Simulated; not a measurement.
# C3H5B at 8 levels of theory: results, times and hardware

C3H5B has 9 atoms, and is taken here with a charge of +1 and with spin multiplicity 2. A run at the CCSD(T)/def2-TZVPP level (194 basis functions) needed 7.3 min, on 2 threads of an Intel Xeon Platinum 8375C (Ice Lake). Every run below took under ten minutes.

Neighbour distances: C–C 1.35 Å, B–C 1.47 to 1.55 Å, C–H 1.08 to 1.10 Å. Single points, run with an electronic-structure code. Settings: unrestricted. Hardware for each run: 2 threads of an Intel Xeon Platinum 8375C (Ice Lake).

| Method | Basis | Energy (hartree) | Correlation energy (hartree) | Wall time | Notes |
| --- | --- | --- | --- | --- | --- |
| PBE-D4 | def2-TZVPP (194 functions) | −141.61712 | – | 3.2 s |  |
| r²SCAN-D4 | def2-TZVPP (194 functions) | −141.72626 | – | 7.0 s |  |
| B3LYP-D4 | def2-TZVPP (194 functions) | −141.82857 | – | 5.5 s |  |
| PBE0-D4 | def2-TZVPP (194 functions) | −141.63331 | – | 4.7 s |  |
| ωB97M-V | def2-TZVPP (194 functions) | −141.73746 | – | 15 s |  |
| B2PLYP | def2-TZVPP (194 functions) | −141.67406 | – | 9.0 s | 4 frozen orbitals |
| MP2 | def2-QZVPP (378 functions) | −141.45082 | −0.58116 | 96 s | 4 frozen orbitals |
| CCSD(T) | def2-TZVPP (194 functions) | −141.47066 | −0.60735 | 7.3 min | 4 frozen orbitals |

No ratio to PBE-D4/def2-TZVPP is drawn for the higher levels, because of different settings or searches for a lower state.

The CCSD(T)/def2-TZVPP run was launched with `dft run in.yaml --threads 2 --pin off --events-out ev --progress --plain --max-ram 4352MiB`.

Times are wall-clock times, each measured once on a shared host, where other jobs can slow it. The program was a development build of December 2026, and later builds may differ in speed. Unless noted, its times include a search for a lower state from other starts. Results belong to these settings; their convergence is not shown here.
